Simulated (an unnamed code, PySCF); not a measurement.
# C2H8OZn at 13 levels of theory: results, times and hardware

C2H8OZn has 12 atoms, and is taken here as neutral and with spin multiplicity 1. A run at the CCSD(T)/def2-TZVPP level (269 basis functions) took 2.3 min in the unnamed code, on 8 threads of an Arm Neoverse V1.

Neighbour distances include: Zn–O 2.00 Å, Zn–C 1.94 to 2.20 Å, Zn–H 1.85 Å, O–H 0.96 Å. The geometry comes from a search for a transition state. Single points, computed with the unnamed code. Each run used 8 threads of an Arm Neoverse V1.

| Method | Basis | Energy (hartree) | Correlation energy (hartree) | HOMO–LUMO gap (eV) | Wall time | Notes |
| --- | --- | --- | --- | --- | --- | --- |
| LDA | def2-TZVPP (269 functions) | −1931.46417 | – | – | 0.95 s |  |
| PBE-D4 | def2-TZVPP (269 functions) | −1935.21705 | – | – | 1.4 s |  |
| B97M-V | def2-TZVPP (269 functions) | −1935.29229 | – | – | 6.0 s |  |
| r²SCAN-D4 | def2-TZVPP (269 functions) | −1935.57629 | – | – | 2.6 s |  |
| HF | STO-3G (41 functions) | −1910.37465 | – | – | 0.35 s |  |
| B3LYP-D4 | def2-TZVPP (269 functions) | −1935.74617 | – | – | 1.9 s |  |
| PBE0-D4 | def2-TZVPP (269 functions) | −1935.24736 | – | 7.02 | 2.1 s |  |
| ωB97M-V | def2-TZVPP (269 functions) | −1935.49077 | – | – | 5.5 s |  |
| PBE-QIDH | def2-TZVPP (269 functions) | −1934.97579 | – | – | 3.6 s | 12 frozen orbitals |
| MP2 | def2-QZVPP (511 functions) | −1934.35057 | −1.24368 | – | 14 s | 12 frozen orbitals |
| RPA@PBE | def2-TZVPP (269 functions) | −1934.69525 | −1.71048 | – | 3.8 s | 12 frozen orbitals |
| CCSD(T) | def2-TZVPP (269 functions) | −1934.24392 | −1.18685 | – | 2.3 min | 12 frozen orbitals |

On like hardware and at like settings, PBE-QIDH/def2-TZVPP took about 2.6 times as long as PBE-D4/def2-TZVPP, RPA@PBE/def2-TZVPP about 2.7 times and CCSD(T)/def2-TZVPP about 99 times. No ratio to PBE-D4/def2-TZVPP is drawn for MP2/def2-QZVPP, since the runs differ in settings.

Neighbour distances include: Zn–O 2.00 Å, Zn–C 1.94 to 2.20 Å, Zn–H 1.85 Å, O–H 0.96 Å. The geometry comes from a search for a transition state. Single points, run with PySCF 2.14.0. Settings: density fitting. Hardware for each run: 2 threads of an Intel Xeon 6975P-C (Granite Rapids).

| Method | Basis | Energy (hartree) | Correlation energy (hartree) | HOMO–LUMO gap (eV) | Dipole (D) | Notes |
| --- | --- | --- | --- | --- | --- | --- |
| PBE-D4 | def2-TZVPP (269 functions) | −1935.21720 | – | 4.96 | 1.15 |  |
| r²SCAN-D4 | def2-TZVPP (269 functions) | −1935.57638 | – | 5.64 | 1.17 |  |
| ωB97M-V | def2-TZVPP (269 functions) | −1935.49090 | – | 10.55 | 1.21 |  |
| B2PLYP | def2-TZVPP (269 functions) | −1935.26190 | – | – | – | 12 frozen orbitals |
| MP2 | def2-TZVPP (269 functions) | −1934.22021 | −1.16327 | – | – | 12 frozen orbitals |
| CCSD(T) | def2-TZVP (189 functions) | −1934.34868 | −1.29695 | – | – | 8 frozen orbitals |

The CCSD(T)/def2-TZVPP run was launched with `dft run in.yaml --threads 8 --pin off --events-out ev --progress --plain --max-ram 19148MiB`.

Each time is the wall time of a single run on a host shared with other jobs, which makes it rough. The times of the unnamed code are those of a development build of December 2026. Unless noted, its times include a search for a lower state from other starts. The results hold for the settings shown, and need not be converged.
